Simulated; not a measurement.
SiPNH5 at 2 levels of theory: results, times and hardware

SiPNH5 has 8 atoms, and is taken here as neutral and with spin multiplicity 2. A run at the r²SCAN-D4/def2-SVP level (75 basis functions) needed 6.3 s, on 1 thread of an Intel Xeon at 2.5 GHz (Skylake/Cascade Lake). Every run below took under ten seconds.

Neighbour distances: Si–P 2.07 Å, Si–H 1.46 Å, N–H 1.01 to 1.02 Å. No bond of normal length joins NH3 and SiPH2, which come within 2.73 Å. Single points, computed with an electronic-structure code. Settings: unrestricted. Each one ran with 1 thread of an Intel Xeon at 2.5 GHz (Skylake/Cascade Lake).

Method     Basis                    Energy (hartree)  Wall time  Notes
r²SCAN-D4  def2-SVP (75 functions)  −688.20097        6.3 s      no search from other starts
HF         STO-3G (28 functions)    −679.05776        1.0 s

No cost ratio is given, since the runs differ in settings. ⟨S²⟩ of the unrestricted determinant reaches 1.47, against 0.75 for a pure spin state.

The r²SCAN-D4/def2-SVP run was launched with:
    dft run input.yaml --threads 1 --pin off --max-ram 2610MiB --events-out events.jsonl --progress --plain --runs-dir runs

Times are wall-clock times, each measured once on a shared host, where other jobs can slow it. The times of the program are those of a development build of December 2026. Unless noted, its times include a search for a lower state from other starts. Results belong to these settings; their convergence is not shown here.
